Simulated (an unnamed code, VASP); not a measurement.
# What r²SCAN cost for NaTl3F6

The system is a crystal of composition NaTl3F6. A relaxation of cell and atoms at the r²SCAN+rVV10 level (10 atoms, 4×4×6 k mesh) took 95 s in the unnamed code, on 4 threads of an Intel Xeon Platinum 8488C (Sapphire Rapids).

Starting cell: 10 atoms, space group Cmmm, edges of 7.210, 7.210 and 3.803 Å, angles of 90°, 90° and 106°, 19.00 Å³ per atom. Relaxation of cell and atoms, computed with the unnamed code. Further output: fields on a grid. Settings: plane waves to 500 eV with PAW; a 4×4×6 k mesh; no spin polarisation. r²SCAN+rVV10 took 95 s on 4 threads of an Intel Xeon Platinum 8488C (Sapphire Rapids). Result: relaxed volume 18.39 Å³/atom, no gap.

The cell is the same as at the start above. Single point with forces and stress, computed with VASP 6.6.1. Settings: plane waves to 600 eV with PAW (F, Na_pv, Tl_d); a 4×4×6 k mesh; no spin polarisation; PBEsol with 1 MPI rank on an Intel Xeon. Result: no gap, pressure −0.1 GPa, largest force 0.009 eV/Å.

The r²SCAN+rVV10 run was launched with `dft run input.yaml --threads 4 --pin off --max-ram 4608MiB --backend cpu --events-out ev --progress --plain --runs-dir out`.

Times are wall-clock times, each measured once on a shared host, where other jobs can slow it. The times of the unnamed code are those of a development build of December 2026. Results belong to these settings; their convergence is not shown here.
